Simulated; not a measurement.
# What PBE and HSE06 cost for MgSnAs2

The system is a crystal of composition MgSnAs2. A run at the HSE06 level (4 atoms, 6×6×2 k mesh) needed 41 s, on 4 threads of an Intel Xeon Platinum 8488C (Sapphire Rapids). Every run below took under a minute.

Cell: 4 atoms, space group P3m1, edges of 4.284, 4.284 and 6.993 Å, angles of 90°, 90° and 120°, 27.78 Å³ per atom. Single points with forces and stress, computed with an electronic-structure code. Settings: no spin polarisation.

| Method | Basis | k mesh | Gap (eV) | Pressure (GPa) | Largest force (eV/Å) | Wall time | Hardware | Notes |
| --- | --- | --- | --- | --- | --- | --- | --- | --- |
| PBE | PAW, 420 eV | 12×12×4 | none | 1.6 | 0.224 | 16 s | 2 threads, Arm Neoverse V1 | also bands on a path |
| r²SCAN | PAW, 500 eV | 6×6×4 | none | 0.0 | 0.001 | 3.8 s | 4 threads, Intel Xeon Platinum 8488C (Sapphire Rapids) |  |
| HSE06 | PAW, 420 eV | 6×6×2 | none | 0.0 | 0.102 | 41 s | 4 threads, Intel Xeon Platinum 8488C (Sapphire Rapids) |  |

No ratio to PBE is drawn for r²SCAN or HSE06, since the runs differ in hardware and settings.

The HSE06 run was launched with `dft run input.yaml --threads 4 --pin off --max-ram 3686MiB --backend cpu --events-out ev --progress --plain --runs-dir out`.

Each time is the wall time of a single run on a host shared with other jobs, which makes it rough. The times of the program are those of a development build of December 2026. The 6×6×2 mesh is coarse, and a denser one would cost more. The results hold for the settings shown, and need not be converged.
